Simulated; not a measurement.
# How long does r²SCAN take for CH2FNTe?

CH2FNTe (SMILES C#N.F[TeH]) has 6 atoms, and is taken here as neutral and with spin multiplicity 1. A run at the r²SCAN-D4/def2-SVP level (78 basis functions) needed 2.0 s, on 1 thread of an Arm Neoverse V1.

Neighbour distances: Te–F 2.00 Å, C–N 1.14 Å, Te–H 1.66 Å, C–H 1.06 Å. No bond of normal length joins CHN and HTeF, which come within 2.64 Å. Single points, run with an electronic-structure code. Hardware for each run: 1 thread of an Arm Neoverse V1.

| Method | Basis | Energy (hartree) | Wall time | Notes |
| --- | --- | --- | --- | --- |
| r²SCAN-D4 | def2-SVP (78 functions) | −461.70242 | 2.0 s | no search from other starts; core potential |
| HF | STO-3G (44 functions) | −6737.34717 | 0.44 s |  |

No cost ratio is given, since the runs differ in settings.

The r²SCAN-D4/def2-SVP run was launched with `dft run input.yaml --threads 1 --pin off --max-ram 2610MiB --events-out events.jsonl --progress --plain --runs-dir runs`.

Each time is the wall time of a single run on a shared host, where other jobs can slow it. The times of the program are those of a development build of December 2026. Unless noted, its times include a search for a lower state from other starts. Results belong to these settings; their convergence is not shown here.
